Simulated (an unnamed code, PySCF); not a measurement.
# How long does CCSD(T) take for C3H2N2OS?

C3H2N2OS (SMILES O=Cc1ncsn1) has 9 atoms, and is taken here as neutral and with spin multiplicity 1. A run at the CCSD(T)/def2-SVP level (112 basis functions) finished in 13 s in the unnamed code, on 2 threads of an Intel Xeon.

Neighbour distances include: N–S 1.61 Å, C–S 1.74 Å, C–O 1.20 Å, C–N 1.28 to 1.36 Å. NMR calculations, computed with PySCF 2.14.0 (with in-house routines). Settings: pcSseg-1 (136 functions); density fitting. Each one ran with 1 thread of an Intel Xeon Platinum 8488C (Sapphire Rapids).

| Method | Mean C shielding (ppm) | Mean H shielding (ppm) | HOMO–LUMO gap (eV) | Notes |
| --- | --- | --- | --- | --- |
| BLYP | −0.1 | 21.77 | 2.80 | also field gradients and a triplet excitation |
| LC-ωPBE | 3.6 | 21.64 | 10.39 |  |
| PBE0 | 6.3 | 21.58 | 5.36 | also field gradients and fields on a grid |

No ratio to BLYP is drawn for LC-ωPBE or PBE0, since the runs differ in settings.

Another geometry was used too. Neighbour distances include: N–S 1.66 Å, C–S 1.74 Å, C–O 1.20 Å, C–N 1.30 to 1.37 Å. Single points, run with the unnamed code. Each run used 2 threads of an Intel Xeon.

| Method | Basis | Energy (hartree) | Correlation energy (hartree) | Wall time | Notes |
| --- | --- | --- | --- | --- | --- |
| MP2 | def2-TZVPP (256 functions) | −697.40890 | −1.25660 | 11 s | 11 frozen orbitals |
| CCSD(T) | def2-SVP (112 functions) | −696.73927 | −1.08312 | 13 s | 11 frozen orbitals |

No ratio is drawn from the two times, since the runs differ in settings.

Another geometry was used too. Neighbour distances include: N–S 1.61 Å, C–S 1.74 Å, C–O 1.20 Å, C–N 1.28 to 1.35 Å. Single point, computed with the unnamed code. Settings: def2-SVP (112 functions); no search from other starts. r²SCAN-D4 took 2.1 s on 2 threads of an Intel Xeon. Result: energy −697.87535 hartree.

The CCSD(T)/def2-SVP run was launched with `dft run input.yaml --threads 2 --pin off --max-ram 4350MiB --events-out events.jsonl --progress --plain --runs-dir runs`.

Each time is the wall time of a single run on a host shared with other jobs, which makes it rough. The unnamed code was a development build of December 2026, and later builds may differ in speed. Unless noted, its times include a search for a lower state from other starts. The results hold for the settings shown, and need not be converged.
